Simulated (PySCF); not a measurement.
# What r²SCAN and PBE0 cost for C5H9OPSi

C5H9OPSi (SMILES O=C[Si]1(P)CC=CC1) has 17 atoms, and is taken here as neutral and with spin multiplicity 1. An NMR calculation at the PBE0/pcSseg-1 level (195 basis functions) finished in 31 s in PySCF, on 1 thread of an Arm Neoverse V1. Every run below took under a minute.

Neighbour distances include: Si–P 2.26 Å, Si–C 1.92 to 1.93 Å, C–O 1.20 Å, C–C 1.32 to 1.50 Å. NMR calculation, run with PySCF 2.14.0 (with in-house routines). Settings: pcSseg-1 (195 functions); density fitting. PBE0 took 31 s on 1 thread of an Arm Neoverse V1. Result: mean C shielding 74.5 ppm, mean H shielding 27.92 ppm, HOMO–LUMO gap 5.31 eV.

Another geometry was used too. Neighbour distances include: Si–P 2.23 Å, Si–C 1.93 to 1.94 Å, C–O 1.22 Å, C–C 1.33 to 1.52 Å. Single point, computed with PySCF 2.14.0 (with in-house routines). Settings: cc-pVDZ (165 functions); density fitting; continuum solvent, water. r²SCAN took 25 s on 1 thread of an Arm Neoverse V1. Result: energy −901.80055 hartree, HOMO–LUMO gap 3.24 eV, dipole 2.06 D.

Times are wall-clock times, each measured once on a host shared with other jobs, which makes it rough. Results belong to these settings; their convergence is not shown here.
